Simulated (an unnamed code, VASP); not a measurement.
# What r²SCAN cost for AuSb

The system is a crystal of composition AuSb. A relaxation of cell and atoms at the r²SCAN level (4 atoms, 12×12×8 k mesh) took 52 s in the unnamed code, on 1 thread of an AMD EPYC 9R45 (Zen 5).

Starting cell: 4 atoms, space group P6_3/mmc, edges of 4.430, 4.430 and 5.577 Å, angles of 90°, 90° and 120°, 23.70 Å³ per atom. Relaxation of cell and atoms, computed with the unnamed code. Settings: plane waves to 500 eV with PAW; a 12×12×8 k mesh; no spin polarisation. r²SCAN took 52 s on 1 thread of an AMD EPYC 9R45 (Zen 5). Result: relaxed volume 23.71 Å³/atom, no gap.

Another cell: 4 atoms, space group P6_3/mmc, edges of 4.745, 4.745 and 5.824 Å, angles of 90°, 90° and 120°, 28.39 Å³ per atom. Single point with forces, stress and field gradients, computed with VASP 6.6.1. Settings: plane waves to 520 eV with PAW (Au, Sb); an 8×8×5 k mesh; no spin polarisation; PBE. Result: no gap, pressure −0.3 GPa.

The r²SCAN run was launched with `dft run input.yaml --threads 1 --pin off --max-ram 2560MiB --backend cpu --events-out ev --progress --plain --runs-dir out`.

Times are wall-clock times, each measured once on a shared host, where other jobs can slow it. The times of the unnamed code are those of a development build of December 2026. The results hold for the settings shown, and need not be converged.
